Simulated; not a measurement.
# How long does CCSD(T) take for C2H4NSi?

C2H4NSi has 8 atoms, and is taken here with a charge of −1 and with spin multiplicity 1. A run at the CCSD(T)/def2-TZVPPD level (227 basis functions) needed 35 s, on 2 threads of an AMD EPYC 9B45 (Zen 5).

Neighbour distances include: Si–C 1.75 to 1.79 Å, C–N 1.25 Å, Si–H 1.50 Å, N–H 1.03 Å. Single points, run with an electronic-structure code. Settings: def2-TZVPPD (227 functions). Each run used 2 threads of an AMD EPYC 9B45 (Zen 5).
- PBE-D4: 1.1 s; energy −422.53390 hartree
- r²SCAN-D4: 1.8 s; energy −422.73542 hartree
- B3LYP-D4: 1.4 s; energy −422.87655 hartree
- PBE0-D4: 1.4 s; energy −422.55652 hartree, HOMO–LUMO gap 3.27 eV
- ωB97M-V: 4.3 s; energy −422.75753 hartree
- CCSD(T) (8 frozen orbitals): 35 s; energy −422.11040 hartree, correlation energy −0.73274 hartree

On like hardware and at like settings, r²SCAN-D4 took about 1.6 times as long as PBE-D4, ωB97M-V about 3.9 times and CCSD(T) about 32 times. The highest filled level lies above zero in at least one run, where the extra charge is then held only by the finite basis.

The CCSD(T) run was launched with `dft run in.yaml --threads 2 --pin off --events-out ev --progress --plain --max-ram 4352MiB`.

Each time is the wall time of a single run on a shared host, where other jobs can slow it. The program was a development build of December 2026, and later builds may differ in speed. Unless noted, its times include a search for a lower state from other starts. The results hold for the settings shown, and need not be converged.
